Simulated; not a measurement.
# What r²SCAN and CCSD(T) cost for N2H3

N2H3 has 5 atoms, and is taken here as neutral and with spin multiplicity 2. A run at the CCSD(T)/def2-TZVPP level (104 basis functions) took 16 s, on 1 thread of an Arm Neoverse V2. Every run below took under a minute.

Neighbour distances: N–N 1.43 Å, N–H 1.03 to 1.04 Å. Single points, computed with an electronic-structure code. Settings: unrestricted. Each one ran with 1 thread of an Arm Neoverse V2.

| Method | Basis | Energy (hartree) | Correlation energy (hartree) | Dipole (D) | Wall time | Notes |
| --- | --- | --- | --- | --- | --- | --- |
| PBE0 | def2-TZVPD (101 functions) | −111.05444 | – | 5.40 | 5.7 s | also forces |
| CCSD(T) | def2-TZVPP (104 functions) | −110.96438 | −0.42790 | – | 16 s | 2 frozen orbitals |

No ratio is drawn from the two times, since the runs differ in settings.

Another geometry was used too. Neighbour distances: N–N 1.38 Å, N–H 1.05 Å. Single point, computed with an electronic-structure code. Settings: def2-SVP (43 functions); unrestricted; no search from other starts. r²SCAN-D4 took 5.7 s on 1 thread of an Arm Neoverse V2. Result: energy −110.97297 hartree.

The CCSD(T)/def2-TZVPP run was launched with `dft run input.yaml --threads 1 --pin off --max-ram 2610MiB --events-out events.jsonl --progress --plain --runs-dir runs`.

Each time is the wall time of a single run on a host shared with other jobs, which makes it rough. The times of the program are those of a development build of December 2026. Unless noted, its times include a search for a lower state from other starts. The results hold for the settings shown, and need not be converged.
